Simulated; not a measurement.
# The cost of calculations on VIn31O48

The system is a supercell of composition VIn31O48 with a charge of +2 per cell. A run at the HSE06 level (80 atoms, 1×1×1 shifted k mesh) needed 46 s, on one NVIDIA H100 GPU and 4 threads of an AMD EPYC 7R13 (Zen 3). Every run below took under a minute.

Cell: 80 atoms, edges of 10.161 Å, angles of 90°, 13.12 Å³ per atom. Single points with forces, populations and analysis of states, run with an electronic-structure code. Settings: a 1×1×1 shifted k mesh; no spin polarisation; symmetry off. Each run used one NVIDIA H100 GPU and 4 threads of an AMD EPYC 7R13 (Zen 3).

| Method | Basis | Gap (eV) | Largest force (eV/Å) | Wall time | Notes |
| --- | --- | --- | --- | --- | --- |
| r²SCAN | PAW, 500 eV | 2.18 | 0.086 | 7.4 s |  |
| HSE06 | PAW, 420 eV | 3.32 | 0.522 | 46 s | also fields on a grid |

No ratio is drawn from the two times, since the runs differ in settings.

The HSE06 run was launched with `dft run in.yaml --threads 4 --pin off --max-ram 42750MiB --runs-dir r --events-out ev --progress --plain --backend cuda --devices 0, --max-vram 37GiB`.

Each time is the wall time of a single run on a shared host, where other jobs can slow it. Other jobs may have used the GPU too. The program was a development build of December 2026, and later builds may differ in speed. Gaps lie between the cell's highest filled and lowest empty level on the k mesh. Results belong to these settings; their convergence is not shown here.
